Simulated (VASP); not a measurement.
# Cr3Ge at 3 levels of theory: results, times and hardware

The system is a crystal of composition Cr3Ge. A run at the r²SCAN level (8 atoms, 8×8×8 k mesh) finished in 12 min in VASP, with 1 MPI rank on an AMD EPYC 9R45 (Zen 5).

Starting cell: 8 atoms, space group Pm-3n, edges of 4.549 Å, angles of 90°, 11.77 Å³ per atom. Relaxations of cell and atoms, computed with VASP 6.6.1. Further output: populations. Settings: plane waves to 560 eV with PAW (Cr_pv, Ge_d); a 10×10×10 k mesh; spin-polarised.
- LDA: 13 min with 4 MPI ranks on an Intel Xeon Platinum 8259CL (Cascade Lake); relaxed volume 11.31 Å³/atom, no gap
- PBEsol: 14 min with 4 MPI ranks on an AMD EPYC 7R13 (Zen 3); relaxed volume 11.60 Å³/atom, no gap

No ratio is drawn from the two times, since the runs differ in hardware.

Another cell: 8 atoms, space group Pm-3n, edges of 4.546 Å, angles of 90°, 11.75 Å³ per atom. Single point with fields on a grid, computed with VASP 6.6.1. Settings: plane waves to 520 eV with PAW (Cr_pv, Ge_d); an 8×8×8 k mesh; no spin polarisation. r²SCAN took 12 min with 1 MPI rank on an AMD EPYC 9R45 (Zen 5). Result: no gap, pressure 0.5 GPa.

The time of r²SCAN includes a first step with PBE, which took 95 s.

Each step of the r²SCAN run was launched with `mpirun -np 1 vasp_std > vasp.out`.

Each time is the wall time of a single run on a shared host, where other jobs can slow it. Some runs may not have reached the lowest state. The results hold for the settings shown, and need not be converged.
